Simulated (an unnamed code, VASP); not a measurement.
# How long does PBE0 take for TaIn14P16?

The system is a supercell of composition TaIn14P16 with a charge of −1 per cell. A run at the PBE0 level (31 atoms, 1×1×1 k mesh) needed 16 min in VASP, with 1 MPI rank on an AMD EPYC 7R13 (Zen 3).

Cell: 31 atoms, edges of 10.233 Å, angles of 109.5°, 26.61 Å³ per atom. Single point with forces, stress and fields on a grid, run with VASP 6.6.1. Settings: plane waves to 400 eV with PAW (In_d, P, Ta_pv); a 1×1×1 k mesh; no spin polarisation. PBE0 (PRECFOCK = Fast) took 16 min with 1 MPI rank on an AMD EPYC 7R13 (Zen 3). Result: largest force 0.276 eV/Å.

The time of PBE0 includes a first step with PBE, which took 3.4 min. A busy host probably lengthened the run of PBE0.

Starting cell: 31 atoms, edges of 10.233 Å, angles of 109.5°, 26.61 Å³ per atom. Its atoms' positions may differ from those above. Relaxation of the atoms, run with the unnamed code. Settings: plane waves to 420 eV with PAW (an earlier set); a 1×1×1 k mesh; no spin polarisation; PBE on 8 threads of an Intel Xeon Platinum 8488C (Sapphire Rapids). Result: gap 0.69 eV.

Each step of the PBE0 run was launched with `mpirun -np 1 vasp_gam > vasp.out`.

Times are wall-clock times, each measured once on a shared host, where other jobs can slow it. Gaps lie between the cell's highest filled and lowest empty level on the k mesh. The 1×1×1 mesh is coarse, and a denser one would cost more. Results belong to these settings; their convergence is not shown here.
